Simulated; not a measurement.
Timings for Cd4Se3S: PBE, r²SCAN and more

The system is a crystal of composition Cd4Se3S. A run at the r²SCAN level (8 atoms, 8×8×4 k mesh) took 4.0 min, on 1 thread of an AMD EPYC (Zen 3), building on an earlier run.

Cell: 8 atoms, space group P-4m2, edges of 4.337, 4.337 and 12.233 Å, angles of 90°, 28.75 Å³ per atom. Single points, run with an electronic-structure code. Settings: an 8×8×4 k mesh; no spin polarisation. Each run used 1 thread of an AMD EPYC (Zen 3).

Method  Basis        Gap (eV)  Pressure (GPa)  Largest force (eV/Å)  Wall time  Notes
PBE     PAW, 420 eV  0.59      0.0             0.002                 11 min     also forces, stress, bands on a path, DOS, Bader charges and populations
PBEsol  PAW, 420 eV  0.47      −2.6            0.008                 11 min     also forces, stress, bands on a path, DOS, Bader charges, populations and fields on a grid
r²SCAN  PAW, 500 eV  1.06      –               –                     4.0 min    started from an earlier run; also analysis of states

No ratio to PBE is drawn for r²SCAN, since the runs differ in settings.

The r²SCAN run was launched with:
    dft run input.yaml --threads 1 --pin off --max-ram 2560MiB --backend cpu --events-out ev --progress --plain --runs-dir out

Each time is the wall time of a single run on a host shared with other jobs, which makes it rough. The program was a development build of December 2026, and later builds may differ in speed. Gaps are read on the k mesh, which can miss the band edges. The results hold for the settings shown, and need not be converged.
